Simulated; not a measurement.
# CH2BSSi at 2 levels of theory: results, times and hardware

CH2BSSi (SMILES C=[Si+]B=S) has 6 atoms, and is taken here with a charge of +1 and with spin multiplicity 1. A run at the r²SCAN-D4/def2-SVP level (74 basis functions) needed 1.4 s, on 1 thread of an Arm Neoverse V2.

Neighbour distances: B–S 1.60 Å, Si–C 1.74 Å, B–Si 1.90 Å, C–H 1.08 Å. Single points, run with an electronic-structure code. Hardware for each run: 1 thread of an Arm Neoverse V2.
- r²SCAN-D4 (def2-SVP, 74 functions; no search from other starts): 1.4 s; energy −751.10511 hartree
- HF (STO-3G, 30 functions): 0.12 s; energy −741.41170 hartree

No cost ratio is given, since the runs differ in settings.

The r²SCAN-D4/def2-SVP run was launched with `dft run input.yaml --threads 1 --pin off --max-ram 2610MiB --events-out events.jsonl --progress --plain --runs-dir runs`.

Times are wall-clock times, each measured once on a shared host, where other jobs can slow it. The times of the program are those of a development build of December 2026. Unless noted, its times include a search for a lower state from other starts. Results belong to these settings; their convergence is not shown here.
